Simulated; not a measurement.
# Timings for GeSiNHF2: HF and r²SCAN

GeSiNHF2 has 6 atoms, and is taken here as neutral and with spin multiplicity 1. A run at the r²SCAN-D4/def2-SVP level (97 basis functions) finished in 1.8 s, on 1 thread of an Intel Xeon 6975P-C (Granite Rapids). Every run below took under ten seconds.

Neighbour distances: Ge–F 1.87 Å, Si–N 1.57 Å, Si–H 1.45 Å. No bond of normal length joins GeF2 and SiNH, which come within 2.60 Å. Single points, run with an electronic-structure code. Each run used 1 thread of an Intel Xeon 6975P-C (Granite Rapids).

| Method | Basis | Energy (hartree) | HOMO–LUMO gap (eV) | Wall time | Notes |
| --- | --- | --- | --- | --- | --- |
| r²SCAN-D4 | def2-SVP (97 functions) | −2620.79539 | 3.44 | 1.8 s | no search from other starts |
| HF | STO-3G (43 functions) | −2587.53947 | – | 0.30 s |  |

No cost ratio is given, since the runs differ in settings.

The r²SCAN-D4/def2-SVP run was launched with `dft run input.yaml --threads 1 --pin off --max-ram 2610MiB --events-out events.jsonl --progress --plain --runs-dir runs`.

Each time is the wall time of a single run on a shared host, where other jobs can slow it. The program was a development build of December 2026, and later builds may differ in speed. Unless noted, its times include a search for a lower state from other starts. The results hold for the settings shown, and need not be converged.
